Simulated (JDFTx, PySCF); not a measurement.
The cost of calculations on CH4AlFS

The system is CH4AlFS in a periodic box. A run at the G₀W₀@PBE0 level (8 atoms, 1×1×1 k mesh) took 36 s in PySCF, on 2 threads of an Arm Neoverse V1, building on an earlier run.

Cell: 8 atoms, edges of 13.000, 14.000 and 11.000 Å, angles of 90°. Single points, run with PySCF 2.14.0. Settings: Gaussian basis cc-pvdz (all-electron); a 1×1×1 k mesh; no spin polarisation; integrals read from an earlier run. Hardware for each run: 2 threads of an Arm Neoverse V1.

Method     Gap (eV)  Correlation energy (eV/atom)  Wall time  Notes
RPA@PBE    –         −2.884                        38 s       12 frozen bands; time includes a second solve with a finite-size correction
G₀W₀@PBE0  11.10     –                             36 s       12 frozen bands

No cost ratio is given, because of a start from an earlier run. The 11.10 eV of G₀W₀@PBE0 is a quasiparticle gap; its starting point has 7.44 eV.

The cell is the same as above. Single point with forces, run with JDFTx 1.7.0 (patched build). Settings: plane waves to 1143 eV with PseudoDojo-SR-PBE-0.5-standard with smoothed tails; a 1×1×1 k mesh; no spin polarisation. PBE result: gap 5.18 eV, largest force 0.413 eV/Å.

The G₀W₀@PBE0 run was launched with:
    OMP_NUM_THREADS=2 python -u run.py > log

Each time is the wall time of a single run on a shared host, where other jobs can slow it. Gaps lie between the cell's highest filled and lowest empty level on the k mesh. Results belong to these settings; their convergence is not shown here.
